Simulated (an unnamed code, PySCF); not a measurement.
# C3H8Si2: results and run times by method

C3H8Si2 (SMILES C1=C[SiH2][SiH2]C1) has 13 atoms, and is taken here as neutral and with spin multiplicity 1. A run at the CCSD(T)/def2-SVP level (118 basis functions) took 9.9 s in the unnamed code, on 2 threads of an Intel Xeon.

Neighbour distances include: Si–Si 2.34 Å, Si–C 1.88 to 1.92 Å, C–C 1.35 to 1.51 Å, Si–H 1.50 Å. Single points, run with the unnamed code. Hardware for each run: 2 threads of an Intel Xeon.

| Method | Basis | Energy (hartree) | Correlation energy (hartree) | Wall time | Notes |
| --- | --- | --- | --- | --- | --- |
| MP2 | def2-TZVPP (289 functions) | −696.90378 | −0.73378 | 13 s | 13 frozen orbitals |
| CCSD(T) | def2-SVP (118 functions) | −696.52606 | −0.68837 | 9.9 s | 13 frozen orbitals |

No ratio is drawn from the two times, since the runs differ in settings.

Another geometry was used too. Neighbour distances include: Si–Si 2.31 Å, Si–C 1.88 to 1.92 Å, C–C 1.33 to 1.50 Å, Si–H 1.47 Å. NMR calculation with field gradients and fields on a grid, computed with PySCF 2.14.0 (with in-house routines). Settings: pcSseg-1 (139 functions); density fitting; PBE0. Result: mean C shielding 81.8 ppm, mean H shielding 27.45 ppm, HOMO–LUMO gap 7.34 eV.

Another geometry was used too. Neighbour distances include: Si–Si 2.30 Å, Si–C 1.88 to 1.92 Å, C–C 1.33 to 1.50 Å, Si–H 1.47 Å. Single point, computed with the unnamed code. Settings: def2-SVP (118 functions); no search from other starts. r²SCAN-D4 took 1.9 s on 2 threads of an Intel Xeon. Result: energy −697.69815 hartree.

The CCSD(T)/def2-SVP run was launched with `dft run input.yaml --threads 2 --pin off --max-ram 4350MiB --events-out events.jsonl --progress --plain --runs-dir runs`.

Times are wall-clock times, each measured once on a shared host, where other jobs can slow it. The times of the unnamed code are those of a development build of December 2026. Unless noted, its times include a search for a lower state from other starts. The results hold for the settings shown, and need not be converged.
